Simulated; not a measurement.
# How long does r²SCAN take for C4H8NO?

C4H8NO (SMILES C[N+]#CCOC) has 14 atoms, and is taken here with a charge of +1 and with spin multiplicity 1. A run at the r²SCAN-D4/def2-SVP level (124 basis functions) took 1.7 s, on 2 threads of an Arm Neoverse V2.

Neighbour distances: C–O 1.39 to 1.42 Å, C–N 1.15 to 1.37 Å, C–C 1.44 Å, C–H 1.09 to 1.10 Å. Single points, run with an electronic-structure code. Each one ran with 2 threads of an Arm Neoverse V2.
- r²SCAN-D4 (def2-SVP, 124 functions; no search from other starts): 1.7 s; energy −286.51507 hartree
- HF (STO-3G, 38 functions): 0.16 s; energy −281.61779 hartree

No cost ratio is given, since the runs differ in settings.

The r²SCAN-D4/def2-SVP run was launched with `dft run input.yaml --threads 2 --pin off --max-ram 4350MiB --events-out events.jsonl --progress --plain --runs-dir runs`.

Each time is the wall time of a single run on a host shared with other jobs, which makes it rough. The times of the program are those of a development build of December 2026. Unless noted, its times include a search for a lower state from other starts. Results belong to these settings; their convergence is not shown here.
